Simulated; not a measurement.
# C2H10ClPSi2 at 3 levels of theory: results, times and hardware

C2H10ClPSi2 (SMILES CC[Si]([SiH3])(P)Cl) has 16 atoms, and is taken here as neutral and with spin multiplicity 1. A run at the CCSD(T)/def2-SVP level (150 basis functions) needed 22 s, on 4 threads of an Arm Neoverse V1. Every run below took under a minute.

Neighbour distances include: Si–Cl 2.11 Å, Si–P 2.29 Å, Si–Si 2.36 Å, Si–C 1.89 Å. Single points, computed with an electronic-structure code. Each run used 4 threads of an Arm Neoverse V1.

| Method | Basis | Energy (hartree) | Correlation energy (hartree) | Wall time | Notes |
| --- | --- | --- | --- | --- | --- |
| MP2 | def2-TZVPP (370 functions) | −1460.75101 | −0.94944 | 11 s | 22 frozen orbitals |
| CCSD(T) | def2-SVP (150 functions) | −1460.09369 | −0.86098 | 22 s | 22 frozen orbitals |

No cost ratio is given, since the runs differ in settings.

Another geometry was used too. Neighbour distances include: Si–Cl 2.06 Å, Si–P 2.27 Å, Si–Si 2.35 Å, Si–C 1.92 Å. Single point, computed with an electronic-structure code. Settings: def2-SVP (150 functions); no search from other starts. r²SCAN-D4 took 2.5 s on 4 threads of an Arm Neoverse V1. Result: energy −1462.17919 hartree.

The CCSD(T)/def2-SVP run was launched with `dft run input.yaml --threads 4 --pin off --max-ram 7830MiB --events-out events.jsonl --progress --plain --runs-dir runs`.

Each time is the wall time of a single run on a host shared with other jobs, which makes it rough. The program was a development build of December 2026, and later builds may differ in speed. Unless noted, its times include a search for a lower state from other starts. Results belong to these settings; their convergence is not shown here.
